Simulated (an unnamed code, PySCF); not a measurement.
# How long does CCSD(T) take for C4H2Cl2O2?

C4H2Cl2O2 (SMILES O=C1OCC(Cl)=C1Cl) has 10 atoms, and is taken here as neutral and with spin multiplicity 1. A run at the CCSD(T)/def2-SVP level (130 basis functions) needed 30 s in the unnamed code, on 2 threads of an Intel Xeon at 2.7 GHz.

Neighbour distances: C–Cl 1.71 Å, C–O 1.19 to 1.42 Å, C–C 1.34 to 1.50 Å, C–H 1.10 Å. Single points, computed with the unnamed code. Each one ran with 2 threads of an Intel Xeon at 2.7 GHz.

| Method | Basis | Energy (hartree) | Correlation energy (hartree) | Wall time | Notes |
| --- | --- | --- | --- | --- | --- |
| MP2 | def2-TZVPP (298 functions) | −1222.94087 | −1.45412 | 20 s | 16 frozen orbitals |
| CCSD(T) | def2-SVP (130 functions) | −1222.03343 | −1.22265 | 30 s | 16 frozen orbitals |

No ratio is drawn from the two times, since the runs differ in settings.

Another geometry was used too. Neighbour distances: C–Cl 1.69 Å, C–O 1.19 to 1.41 Å, C–C 1.34 to 1.50 Å, C–H 1.10 Å. NMR calculation with field gradients, run with PySCF 2.14.0 (with in-house routines). Settings: 6-311G** (172 functions); density fitting; B3LYP. Result: mean C shielding 50.7 ppm, mean H shielding 27.51 ppm, HOMO–LUMO gap 5.74 eV.

Neighbour distances: C–Cl 1.69 Å, C–O 1.19 to 1.41 Å, C–C 1.34 to 1.50 Å, C–H 1.10 Å. Single point, run with the unnamed code. Settings: def2-SVP (130 functions); no search from other starts. r²SCAN-D4 took 2.3 s on 2 threads of an Intel Xeon at 2.7 GHz. Result: energy −1223.73415 hartree.

The CCSD(T)/def2-SVP run was launched with `dft run input.yaml --threads 2 --pin off --max-ram 4350MiB --events-out events.jsonl --progress --plain --runs-dir runs`.

Each time is the wall time of a single run on a shared host, where other jobs can slow it. The times of the unnamed code are those of a development build of December 2026. Unless noted, its times include a search for a lower state from other starts. Results belong to these settings; their convergence is not shown here.
